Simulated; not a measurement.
What PBE and CCSD(T) cost for CH4ClGeNO

CH4ClGeNO has 9 atoms, and is taken here as neutral and with spin multiplicity 1. A run at the CCSD(T)/def2-TZVPP level (239 basis functions) needed 3.8 min, on 4 threads of an Arm Neoverse V1. Every run below took under five minutes.

Neighbour distances include: Ge–Cl 2.31 Å, Ge–O 2.08 Å, C–O 1.24 Å, C–N 1.32 Å. Single points, run with an electronic-structure code. Each one ran with 4 threads of an Arm Neoverse V1.

Method     Basis                       Energy (hartree)  Correlation energy (hartree)  HOMO–LUMO gap (eV)  Dipole (D)  Wall time  Notes
PBE-D4     def2-TZVPP (239 functions)  −2707.14829       –                             3.02                5.44        2.7 s      also forces
r²SCAN-D4  def2-TZVPP (239 functions)  −2707.70522       –                             3.44                5.66        5.5 s      also forces
B3LYP-D4   def2-TZVPP (239 functions)  −2707.91266       –                             4.63                5.67        6.0 s      also forces
PBE0-D4    def2-TZVPP (239 functions)  −2707.23490       –                             5.04                –           3.6 s
ωB97X-V    def2-TZVPP (239 functions)  −2707.51430       –                             9.50                –           9.0 s
B2PLYP     def2-TZVPP (239 functions)  −2707.20869       –                             –                   –           6.5 s      17 frozen orbitals
MP2        def2-QZVPP (450 functions)  −2705.93647       −1.36129                      –                   –           26 s       17 frozen orbitals
CCSD(T)    def2-TZVPP (239 functions)  −2705.62011       −1.10761                      –                   –           3.8 min    17 frozen orbitals

With matching settings and hardware, r²SCAN-D4/def2-TZVPP took about 2.0 times as long as PBE-D4/def2-TZVPP, and B3LYP-D4/def2-TZVPP about 2.2 times. No ratio to PBE-D4/def2-TZVPP is drawn for the other higher levels, since the runs differ in settings.

The CCSD(T)/def2-TZVPP run was launched with:
    dft run in.yaml --threads 4 --pin off --events-out ev --progress --plain --max-ram 10444MiB

Times are wall-clock times, each measured once on a shared host, where other jobs can slow it. The program was a development build of December 2026, and later builds may differ in speed. Unless noted, its times include a search for a lower state from other starts. Results belong to these settings; their convergence is not shown here.
